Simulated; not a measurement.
# CoH: results and run times by method

CoH has 2 atoms, and is taken here as neutral and with spin multiplicity 3, which need not be its ground state. A run at the CCSDT(Q)/def2-TZVPP level (78 basis functions) finished in 29 s, on one NVIDIA H100 GPU and 2 threads of an AMD EPYC 7R13 (Zen 3). Every run below took under a minute.

Neighbour distances: Co–H 1.52 Å. Single points, run with an electronic-structure code.

| Method | Basis | Energy (hartree) | Correlation energy (hartree) | Wall time | Hardware | Notes |
| --- | --- | --- | --- | --- | --- | --- |
| LDA | def2-SVP (36 functions) | −1380.51184 | – | 10 s | 1 thread, AMD EPYC | unrestricted |
| PBE | def2-SVP (36 functions) | −1382.86008 | – | 21 s | 1 thread, AMD EPYC | unrestricted |
| r²SCAN | def2-SVP (36 functions) | −1383.08841 | – | 49 s | 1 thread, AMD EPYC | unrestricted |
| HF | def2-SVP (36 functions) | −1381.73687 | – | 4.8 s | 1 thread, AMD EPYC | unrestricted |
| B3LYP | def2-SVP (36 functions) | −1383.15200 | – | 13 s | 1 thread, AMD EPYC | unrestricted |
| PBE0 | def2-SVP (36 functions) | −1382.87185 | – | 18 s | 1 thread, AMD EPYC | unrestricted |
| ωB97M-V | def2-SVP (36 functions) | −1383.02370 | – | 37 s | 1 thread, AMD EPYC | unrestricted |
| B2PLYP | def2-SVP (36 functions) | −1382.78410 | – | 16 s | 1 thread, AMD EPYC | 9 frozen orbitals; unrestricted |
| B2PLYP | def2-QZVPP (130 functions) | −1383.06732 | – | 13 s | 1 × NVIDIA H100 + 2 threads, AMD EPYC 7R13 (Zen 3) | 9 frozen orbitals; unrestricted |
| RPA@PBE | def2-SVP (36 functions) | −1382.02127 | −0.35526 | 18 s | 1 thread, AMD EPYC | 9 frozen orbitals; unrestricted |
| CCSD | def2-TZVP (51 functions) | −1390.62722 | −0.24072 | 1.9 s | 1 thread, AMD EPYC | 9 frozen orbitals; restricted open-shell; no search from other starts; density fitting; scalar-relativistic |

No ratio to PBE/def2-SVP is drawn for the higher levels, because of different hardware or settings or searches for a lower state. ⟨S²⟩ of the unrestricted determinant reaches 2.95, against 2.00 for a pure spin state.

Another geometry was used too. Neighbour distances: Co–H 1.63 Å. Single points, computed with an electronic-structure code. Settings: def2-TZVPP (78 functions).

| Method | Energy (hartree) | Correlation energy (hartree) | Wall time | Hardware | Notes |
| --- | --- | --- | --- | --- | --- |
| PBE | −1383.08073 | – | 22 s | 1 thread, AMD EPYC 7R13 (Zen 3) | unrestricted |
| CCSDT(Q) | −1382.22406 | −0.34609 | 29 s | 1 × NVIDIA H100 + 2 threads, AMD EPYC 7R13 (Zen 3) | 9 frozen orbitals; restricted open-shell |

No ratio is drawn from the two times, since the runs differ in hardware and settings. The T1 diagnostic reaches 0.084, so coupled cluster is less dependable here than usual.

The CCSDT(Q)/def2-TZVPP run was launched with `dft run in.yaml --threads 2 --pin off --events-out ev --progress --plain --max-ram 24576MiB --backend cuda --devices 0, --max-vram 18GiB`.

Each time is the wall time of a single run on a shared host, where other jobs can slow it. Other jobs may have used the GPU too. The times of the program are those of a development build of December 2026. Unless noted, its times include a search for a lower state from other starts. The results hold for the settings shown, and need not be converged.
